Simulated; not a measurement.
# Timings for B2GeH6: BLYP, CCSD(T) and more

B2GeH6 (SMILES B[BH][GeH3]) has 9 atoms, and is taken here as neutral and with spin multiplicity 1. A run at the CCSD(T)/def2-TZVPP level (194 basis functions) needed 52 s, on 2 threads of an AMD EPYC 7B13 (Zen 3).

Neighbour distances: B–Ge 2.08 Å, B–B 1.60 Å, Ge–H 1.54 Å, B–H 1.19 to 1.20 Å. Single points, computed with an electronic-structure code. Each run used 2 threads of an AMD EPYC 7B13 (Zen 3).

| Method | Basis | Energy (hartree) | Correlation energy (hartree) | HOMO–LUMO gap (eV) | Dipole (D) | Wall time | Notes |
| --- | --- | --- | --- | --- | --- | --- | --- |
| BLYP-D4 | def2-TZVPP (194 functions) | −2130.28009 | – | 3.76 | – | 1.9 s |  |
| revPBE-D4 | def2-TZVPP (194 functions) | −2130.09251 | – | 3.75 | – | 1.8 s |  |
| B97M-V | def2-TZVPP (194 functions) | −2129.89396 | – | 4.28 | – | 7.5 s |  |
| r²SCAN-D4 | def2-TZVPP (194 functions) | −2130.20493 | – | 4.26 | 0.37 | 3.7 s | also forces |
| HSE06-D4 | def2-TZVPP (194 functions) | −2129.90927 | – | 5.02 | – | 2.7 s |  |
| PBE0-D4 | def2-TZVPP (194 functions) | −2129.91386 | – | 5.80 | – | 2.6 s |  |
| r²SCAN0-D4 | def2-TZVPP (194 functions) | −2130.18509 | – | 6.13 | – | 3.9 s |  |
| B2PLYP | def2-TZVPP (194 functions) | −2129.82117 | – | – | – | 4.2 s | 11 frozen orbitals |
| MP2 | def2-QZVPP (383 functions) | −2128.96623 | −0.74181 | – | – | 17 s | 11 frozen orbitals |
| RPA@PBE | def2-TZVPP (194 functions) | −2128.97329 | −0.84411 | – | – | 3.7 s | 11 frozen orbitals |
| CCSD(T) | def2-TZVPP (194 functions) | −2128.70679 | −0.52697 | – | – | 52 s | 11 frozen orbitals |

At the same numerical settings on the same kind of machine, B2PLYP/def2-TZVPP took about 2.3 times as long as BLYP-D4/def2-TZVPP, RPA@PBE/def2-TZVPP about 2.0 times and CCSD(T)/def2-TZVPP about 28 times. No ratio to BLYP-D4/def2-TZVPP is drawn for r²SCAN-D4/def2-TZVPP or MP2/def2-QZVPP, since the runs differ in settings.

The CCSD(T)/def2-TZVPP run was launched with `dft run in.yaml --threads 2 --pin off --events-out ev --progress --plain --max-ram 4352MiB`.

Times are wall-clock times, each measured once on a host shared with other jobs, which makes it rough. The times of the program are those of a development build of December 2026. Unless noted, its times include a search for a lower state from other starts. The results hold for the settings shown, and need not be converged.
